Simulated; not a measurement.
# Mg5: results and run times by method

Mg5 has 5 atoms, and is taken here as neutral and with spin multiplicity 1. A run at the CCSD(T)/def2-TZVPP level (160 basis functions) needed 60 s, on 4 threads of an Intel Xeon at 2.6 GHz, building on an earlier run.

Neighbour distances: Mg–Mg 3.01 to 3.46 Å. Single points, computed with an electronic-structure code. Settings: no search from other starts; started from an earlier run. Each one ran with 4 threads of an Intel Xeon at 2.6 GHz.

| Method | Basis | Energy (hartree) | Correlation energy (hartree) | HOMO–LUMO gap (eV) | Dipole (D) | Wall time | Notes |
| --- | --- | --- | --- | --- | --- | --- | --- |
| LDA | def2-TZVP (160 functions) | −995.68209 | – | 1.53 | – | 1.7 s |  |
| PBE | def2-TZVP (160 functions) | −999.78170 | – | 1.50 | 0.12 | 3.6 s | also forces |
| r²SCAN | def2-TZVP (160 functions) | −1000.23882 | – | 1.53 | – | 3.9 s |  |
| PBE0 | def2-TZVP (160 functions) | −999.86381 | – | 2.50 | – | 4.3 s |  |
| r²SCAN0 | def2-TZVP (160 functions) | −1000.21154 | – | 2.50 | – | 6.5 s |  |
| CCSD(T) | def2-TZVPP (160 functions) | −999.07697 | −1.06802 | – | – | 60 s | 5 frozen orbitals |

No ratio to PBE/def2-TZVP is drawn for the higher levels, since the runs differ in settings.

The CCSD(T)/def2-TZVPP run was launched with `dft run in.yaml --threads 4 --pin off --events-out ev --progress --plain --max-ram 3916MiB`.

Times are wall-clock times, each measured once on a host shared with other jobs, which makes it rough. The program was a development build of December 2026, and later builds may differ in speed. Results belong to these settings; their convergence is not shown here.
